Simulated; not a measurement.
# Ga12P10Br6 at 6 levels of theory: results, times and hardware

Ga12P10Br6 has 28 atoms, and is taken here as neutral and with spin multiplicity 1. A run at the MP2/def2-SVP level (756 basis functions) finished in 17 s, on one NVIDIA H100 GPU and 11 threads of an AMD EPYC 7R13 (Zen 3), building on an earlier run. Every run below took under a minute.

Neighbour distances: Ga–Br 2.32 to 2.74 Å, Ga–Ga 2.79 to 3.03 Å, Ga–P 2.21 to 2.49 Å. Single points, computed with an electronic-structure code. Settings: no search from other starts. Each one ran with one NVIDIA H100 GPU and 11 threads of an AMD EPYC 7R13 (Zen 3).

| Method | Basis | Energy (hartree) | Correlation energy (hartree) | HOMO–LUMO gap (eV) | Dipole (D) | Wall time | Notes |
| --- | --- | --- | --- | --- | --- | --- | --- |
| PBE-D4 | def2-TZVP (1234 functions) | −41950.73075 | – | 1.62 | – | 8.0 s | density fitting; started from an earlier run |
| r²SCAN-D4 | def2-TZVP (1234 functions) | −41957.53286 | – | 1.86 | – | 9.5 s | density fitting; started from an earlier run |
| HF | 6-31G (616 functions) | −41915.17452 | – | 7.28 | – | 7.0 s | density fitting |
| B3LYP-D4 | 6-31G (616 functions) | −41952.13486 | – | 2.70 | – | 8.0 s | density fitting |
| PBE0-D4 | def2-TZVP (1234 functions) | −41951.98352 | – | 3.02 | 4.43 | 23 s | density fitting; started from an earlier run; also forces |
| MP2 | def2-SVP (756 functions) | −41920.99129 | −5.13667 | – | – | 17 s | 212 frozen orbitals; started from an earlier run |

No ratio to PBE-D4/def2-TZVP is drawn for the higher levels, because of different settings or a start from an earlier run.

The MP2/def2-SVP run was launched with `dft run in.yaml --threads 11 --pin off --events-out ev --progress --plain --max-ram 174080MiB --backend cuda --devices 0, --max-vram 75GiB`.

Each time is the wall time of a single run on a host shared with other jobs, which makes it rough. The program was a development build of December 2026, and later builds may differ in speed. Results belong to these settings; their convergence is not shown here.
